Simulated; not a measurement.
# Timings for C5H5F6FeIP2: PBE, MP2 and more

C5H5F6FeIP2 has 20 atoms, and is taken here as neutral and with spin multiplicity 3, which need not be its ground state. A run at the MP2/def2-SVP level (272 basis functions) took 49 s, on 6 threads of an Intel Xeon at 2.7 GHz, building on an earlier run. Every run below took under a minute.

Neighbour distances include: Fe–I 2.57 Å, Fe–P 2.10 to 2.41 Å, Fe–C 2.14 to 2.23 Å, P–F 1.58 to 1.60 Å. Single points, run with an electronic-structure code. Settings: def2-SVP (272 functions); unrestricted; no search from other starts; core potential; started from an earlier run. Each run used 6 threads of an Intel Xeon at 2.7 GHz.

| Method | Energy (hartree) | Correlation energy (hartree) | Wall time | Notes |
| --- | --- | --- | --- | --- |
| PBE-D4 | −3034.68095 | – | 9.5 s |  |
| r²SCAN-D4 | −3035.71024 | – | 20 s |  |
| PBE0-D4 | −3034.74684 | – | 21 s |  |
| MP2 | −3031.06372 | −2.53465 | 49 s | 30 frozen orbitals |

No ratio to PBE-D4 is drawn for r²SCAN-D4, PBE0-D4 or MP2, because of a start from an earlier run. ⟨S²⟩ of the unrestricted determinant reaches 2.20, against 2.00 for a pure spin state.

The MP2 run was launched with `dft run in.yaml --threads 6 --pin off --events-out ev --progress --plain --max-ram 7833MiB`.

Times are wall-clock times, each measured once on a shared host, where other jobs can slow it. The times of the program are those of a development build of December 2026. The results hold for the settings shown, and need not be converged.
